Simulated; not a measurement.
Timings for Mg7Zn: PBE and r²SCAN

The system is a crystal of composition Mg7Zn. A run at the r²SCAN level (8 atoms, 6×6×8 k mesh) needed 3.5 min, on 2 threads of an Intel Xeon at 2.5 GHz (Skylake/Cascade Lake). Every run below took under five minutes.

Cell: 8 atoms, space group P-6m2, edges of 6.280, 6.280 and 4.932 Å, angles of 90°, 90° and 120°, 21.05 Å³ per atom. Single points with forces, stress, Bader charges and fields on a grid, run with an electronic-structure code. Settings: plane waves to 500 eV with PAW; a 6×6×8 k mesh; no spin polarisation. Hardware for each run: 2 threads of an Intel Xeon at 2.5 GHz (Skylake/Cascade Lake).

Method  Gap (eV)  Pressure (GPa)  Largest force (eV/Å)  Wall time
PBE     none      1.1             0.035                 2.6 min
r²SCAN  none      0.2             0.024                 3.5 min

No cost ratio is given, since the runs differ in settings.

The r²SCAN run was launched with:
    dft run input.yaml --threads 2 --pin off --max-ram 4096MiB --backend cpu --events-out ev --progress --plain --runs-dir out

Each time is the wall time of a single run on a host shared with other jobs, which makes it rough. The times of the program are those of a development build of December 2026. The results hold for the settings shown, and need not be converged.
